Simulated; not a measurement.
How long does HSE06 take for La16CuO24?

The system is a supercell of composition La16CuO24. A run at the HSE06 level (41 atoms, 1×1×1 shifted k mesh) finished in 5.1 min, on 8 threads of an Arm Neoverse V2, building on an earlier run.

Cell: 41 atoms, edges of 7.881, 7.881 and 12.376 Å, angles of 90°, 90° and 120°, 16.24 Å³ per atom. Single points with forces, run with an electronic-structure code. Settings: a 1×1×1 shifted k mesh; spin-polarised; total moment held.

Method  Basis                         Gap (eV)  Largest force (eV/Å)  Net moment (μB)  Wall time  Hardware                                            Notes
PBE     PAW (an earlier set), 550 eV  0.48      0.010                 1.00             3.1 s      1 × NVIDIA H100 + 2 threads, AMD EPYC 7R13 (Zen 3)
r²SCAN  PAW (an earlier set), 500 eV  0.85      0.261                 1.00             7.7 s      1 × NVIDIA H100 + 2 threads, AMD EPYC 7R13 (Zen 3)
HSE06   PAW (an earlier set), 420 eV  1.43      0.184                 1.00             5.1 min    8 threads, Arm Neoverse V2                          started from an earlier run; also populations, field gradients and analysis of states
HSE06   PAW (an earlier set), 420 eV  1.43      0.184                 1.00             74 s       1 × NVIDIA H100 + 2 threads, AMD EPYC 7R13 (Zen 3)  started from an earlier run; also populations, field gradients and analysis of states

No ratio to PBE is drawn for r²SCAN, HSE06 (CPU) or HSE06 (GPU), since the runs differ in hardware or settings.

The HSE06 (CPU) run was launched with:
    dft run input.yaml --threads 8 --pin off --max-ram 18841MiB --backend cpu --events-out ev --progress --plain --runs-dir out

Times are wall-clock times, each measured once on a host shared with other jobs, which makes it rough. Other jobs may have used the GPU too. The times of the program are those of a development build of December 2026. With spin, its times can include a search for a lower state. Gaps lie between the cell's highest filled and lowest empty level on the k mesh. The 1×1×1 mesh is coarse, and a denser one would cost more. Results belong to these settings; their convergence is not shown here.
